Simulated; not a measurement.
# Timings for AlSi2H3F2: HF and r²SCAN

AlSi2H3F2 has 8 atoms, and is taken here as neutral and with spin multiplicity 1. A run at the r²SCAN-D4/def2-SVP level (97 basis functions) needed 2.6 s, on 1 thread of an Intel Xeon 6975P-C (Granite Rapids). Every run below took under ten seconds.

Neighbour distances include: Si–Si 2.36 Å, Al–Si 2.51 to 2.86 Å, Al–F 1.69 Å, Si–H 1.49 Å. Single points, run with an electronic-structure code. Each one ran with 1 thread of an Intel Xeon 6975P-C (Granite Rapids).
- r²SCAN-D4 (def2-SVP, 97 functions; no search from other starts): 2.6 s; energy −1022.35696 hartree, HOMO–LUMO gap 1.15 eV
- HF (STO-3G, 40 functions): 0.28 s; energy −1007.97225 hartree

No ratio is drawn from the two times, since the runs differ in settings.

The r²SCAN-D4/def2-SVP run was launched with `dft run input.yaml --threads 1 --pin off --max-ram 2610MiB --events-out events.jsonl --progress --plain --runs-dir runs`.

Each time is the wall time of a single run on a host shared with other jobs, which makes it rough. The times of the program are those of a development build of December 2026. Unless noted, its times include a search for a lower state from other starts. The results hold for the settings shown, and need not be converged.
